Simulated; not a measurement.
# C2H5CaClSi: results and run times by method

C2H5CaClSi has 10 atoms, and is taken here as neutral and with spin multiplicity 1. A run at the r²SCAN-D4/def2-SVP level (113 basis functions) took 2.7 s, on 2 threads of an Arm Neoverse V2. Every run below took under ten seconds.

Neighbour distances include: Ca–Cl 2.54 Å, Ca–Si 2.68 Å, Si–Cl 2.41 Å, Si–C 1.91 Å. Single points, run with an electronic-structure code. Hardware for each run: 2 threads of an Arm Neoverse V2.
- r²SCAN-D4 (def2-SVP, 113 functions; no search from other starts): 2.7 s; energy −1505.96918 hartree
- HF (STO-3G, 46 functions): 0.18 s; energy −1487.81508 hartree

No cost ratio is given, since the runs differ in settings.

The r²SCAN-D4/def2-SVP run was launched with `dft run input.yaml --threads 2 --pin off --max-ram 4350MiB --events-out events.jsonl --progress --plain --runs-dir runs`.

Times are wall-clock times, each measured once on a host shared with other jobs, which makes it rough. The program was a development build of December 2026, and later builds may differ in speed. Unless noted, its times include a search for a lower state from other starts. The results hold for the settings shown, and need not be converged.
